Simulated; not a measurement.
How long does PBE0 take for Cd11H28S11?

Cd11H28S11 has 50 atoms, and is taken here with a charge of −1 and with spin multiplicity 2. A run at the PBE0-D4/def2-SVP level (679 basis functions) took 38 s, on one NVIDIA H100 GPU and 4 threads of an AMD EPYC 7R13 (Zen 3). Every run below took under a minute.

Neighbour distances include: Cd–Cd 3.03 to 3.55 Å, Cd–S 2.47 to 3.05 Å, Cd–H 1.68 to 2.07 Å, S–H 1.36 to 1.37 Å. No bond of normal length joins its 5 pieces, which come within 0.78 Å. Single points, computed with an electronic-structure code. Settings: def2-SVP (679 functions); unrestricted; no search from other starts; density fitting; core potential. Hardware for each run: one NVIDIA H100 GPU and 4 threads of an AMD EPYC 7R13 (Zen 3).

Method   Energy (hartree)  Wall time  Notes
PBE-D4   −6239.07250       21 s       started from an earlier run
PBE0-D4  −6239.37607       38 s

No cost ratio is given, since the runs differ in settings. The highest filled level lies above zero in at least one run, where the extra charge is then held only by the finite basis.

The PBE0-D4 run was launched with:
    dft run in.yaml --threads 4 --pin off --events-out ev --progress --plain --max-ram 66560MiB --backend cuda --devices 0, --max-vram 37GiB

Times are wall-clock times, each measured once on a host shared with other jobs, which makes it rough. Other jobs may have used the GPU too. The times of the program are those of a development build of December 2026. Results belong to these settings; their convergence is not shown here.
